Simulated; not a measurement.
# GeTe2 at 3 levels of theory: results, times and hardware

GeTe2 has 3 atoms, and is taken here with a charge of +1 and with spin multiplicity 2. A run at the PBE0-D4/def2-TZVP level (148 basis functions) needed 4.8 s, on 4 threads of an Arm Neoverse V1, building on an earlier run.

Neighbour distances: Te–Te 2.80 Å, Ge–Te 2.56 Å. Single points, computed with an electronic-structure code. Settings: def2-TZVP (148 functions); unrestricted; no search from other starts; core potential; started from an earlier run. Hardware for each run: 4 threads of an Arm Neoverse V1.

| Method | Energy (hartree) | Wall time |
| --- | --- | --- |
| PBE-D4 | −2612.54425 | 2.5 s |
| r²SCAN-D4 | −2613.05338 | 6.5 s |
| PBE0-D4 | −2612.61847 | 4.8 s |

No ratio to PBE-D4 is drawn for r²SCAN-D4 or PBE0-D4, because of a start from an earlier run.

The PBE0-D4 run was launched with `dft run in.yaml --threads 4 --pin off --events-out ev --progress --plain --max-ram 3916MiB`.

Each time is the wall time of a single run on a shared host, where other jobs can slow it. The times of the program are those of a development build of December 2026. Results belong to these settings; their convergence is not shown here.
